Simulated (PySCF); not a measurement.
# SiH2OF: results and run times by method

SiH2OF (SMILES O[SiH]F) has 5 atoms, and is taken here as neutral and with spin multiplicity 4, which need not be its ground state. A run at the CCSD(T)/STO-3G level (21 basis functions) finished in 1.1 s in PySCF, on 1 thread of an Arm Neoverse V1.

Neighbour distances: Si–F 1.60 Å, Si–O 1.64 Å, Si–H 1.49 Å, O–H 0.96 Å. Single points, computed with PySCF 2.14.0. Settings: STO-3G (21 functions); unrestricted. Each one ran with 1 thread of an Arm Neoverse V1.

| Method | Energy (hartree) | Correlation energy (hartree) | Dipole (D) | Wall time | Notes |
| --- | --- | --- | --- | --- | --- |
| PBE | −459.15827 | – | 0.99 | 6.9 s |  |
| SVWN5 | −457.09060 | – | 0.95 | 4.2 s |  |
| r²SCAN | −459.42311 | – | 1.05 | 11 s |  |
| B3LYP | −459.48133 | – | 1.12 | 8.4 s |  |
| M06-2X | −459.48740 | – | 1.68 | 13 s |  |
| PBE0 | −459.22264 | – | 1.27 | 7.5 s |  |
| B2PLYP | −459.13139 | – | – | 8.1 s | 7 frozen orbitals |
| MP2 | −458.31983 | −0.05680 | – | 0.80 s | 7 frozen orbitals |
| CISD | −458.34213 | −0.07910 | – | 0.84 s | 7 frozen orbitals |
| CCSD(T) | −458.34766 | −0.08463 | – | 1.1 s | 7 frozen orbitals |

With matching settings and hardware, r²SCAN took about 1.6 times as long as PBE, PBE0 about 1.1 times and B2PLYP about 1.2 times. No ratio to PBE is drawn for MP2, CISD or CCSD(T), because of a very short run. MP2 gives 67 % of the correlation energy of CCSD(T).

The CCSD(T) run was launched with `OMP_NUM_THREADS=1 python calc.py`.

Times are wall-clock times, each measured once on a host shared with other jobs, which makes it rough. The results hold for the settings shown, and need not be converged.
